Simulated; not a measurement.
# The cost of calculations on ZrSe2

The system is a crystal of composition ZrSe2. A run at the HSE06 level (6 atoms, 6×6×2 k mesh) needed 1.9 min, on one NVIDIA H100 GPU and 2 threads of an AMD EPYC 7R13 (Zen 3). Every run below took under five minutes.

Cell: 6 atoms, space group P6_3/mmc, edges of 3.695, 3.695 and 13.083 Å, angles of 90°, 90° and 120°, 25.78 Å³ per atom. Single points with forces, stress and bands on a path, run with an electronic-structure code. Settings: no spin polarisation.

| Method | Basis | k mesh | Gap (eV) | Pressure (GPa) | Largest force (eV/Å) | Wall time | Hardware |
| --- | --- | --- | --- | --- | --- | --- | --- |
| PBE | PAW, 420 eV | 12×12×2 | none | 1.4 | 0.116 | 11 s | 2 threads, AMD EPYC 7R13 (Zen 3) |
| r²SCAN | PAW, 500 eV | 12×12×2 | 0.11 | 0.9 | 0.038 | 13 s | 2 threads, AMD EPYC 7R13 (Zen 3) |
| HSE06 | PAW, 420 eV | 6×6×2 | 0.47 | 0.2 | 0.180 | 1.9 min | 1 × NVIDIA H100 + 2 threads, AMD EPYC 7R13 (Zen 3) |
| PBE0 | PAW, 420 eV | 6×6×2 | 1.11 | 0.2 | 0.179 | 2.1 min | 1 × NVIDIA H100 + 2 threads, AMD EPYC 7R13 (Zen 3) |

No ratio to PBE is drawn for r²SCAN, HSE06 or PBE0, since the runs differ in hardware or settings.

Starting cell: 6 atoms, space group P6_3/mmc, edges of 3.663, 3.663 and 12.542 Å, angles of 90°, 90° and 120°, 24.29 Å³ per atom. Relaxations of cell and atoms, run with an electronic-structure code. Settings: a 12×12×2 k mesh; no spin polarisation. Each one ran with 2 threads of an AMD EPYC 7R13 (Zen 3).

| Method | Basis | Relaxed volume (Å³/atom) | Gap (eV) | Wall time | Notes |
| --- | --- | --- | --- | --- | --- |
| PBE-D4 | PAW, 420 eV | 24.83 | none | 41 s | also fields on a grid |
| r²SCAN+rVV10 | PAW, 500 eV | 25.78 | 0.08 | 95 s |  |

No ratio is drawn from the two times, since the runs differ in settings.

The r²SCAN+rVV10 run was launched with `dft run input.yaml --threads 2 --pin off --max-ram 18432MiB --backend cpu --events-out ev --progress --plain --runs-dir out`.

Each time is the wall time of a single run on a host shared with other jobs, which makes it rough. Other jobs may have used the GPU too. The program was a development build of December 2026, and later builds may differ in speed. Gaps are read on the k mesh, which can miss the band edges. The results hold for the settings shown, and need not be converged.
